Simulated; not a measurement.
# C3H7O: results and run times by method

C3H7O has 11 atoms, and is taken here with a charge of +1 and with spin multiplicity 1. A run at the CCSD(T)/cc-pVDZ level (91 basis functions) needed 43 s, on 1 thread of an Arm Neoverse V2.

Neighbour distances: C–O 1.36 Å, C–C 1.52 Å, C–H 1.09 to 1.11 Å. Single points, run with an electronic-structure code. Settings: cc-pVDZ (91 functions). Hardware for each run: 1 thread of an Arm Neoverse V2.

| Method | Energy (hartree) | Correlation energy (hartree) | HOMO–LUMO gap (eV) | Wall time | Notes |
| --- | --- | --- | --- | --- | --- |
| PBE | −193.05175 | – | – | 9.6 s |  |
| SVWN5 | −191.62256 | – | – | 5.7 s |  |
| r²SCAN | −193.17796 | – | – | 18 s |  |
| HF | −192.07637 | – | 10.38 | 5.1 s |  |
| B3LYP | −193.28592 | – | 1.60 | 9.3 s |  |
| CAM-B3LYP | −193.17417 | – | 4.79 | 12 s |  |
| PBE0 | −193.05637 | – | 2.10 | 8.4 s |  |
| MP2 | −192.66609 | −0.58972 | – | 7.2 s | 4 frozen orbitals |
| CCSD(T) | −192.75914 | −0.68277 | – | 43 s | 4 frozen orbitals |

No ratio to PBE is drawn for the higher levels, because of different settings or searches for a lower state. MP2 gives 86 % of the correlation energy of CCSD(T). The T1 diagnostic reaches 0.045, so coupled cluster is less dependable here than usual.

The CCSD(T) run was launched with `dft run molecule.yaml --threads 1 --pin off --max-ram 2610MiB --events-out events.jsonl --progress --plain --runs-dir runs`.

Each time is the wall time of a single run on a host shared with other jobs, which makes it rough. The times of the program are those of a development build of December 2026. Unless noted, its times include a search for a lower state from other starts. Results belong to these settings; their convergence is not shown here.
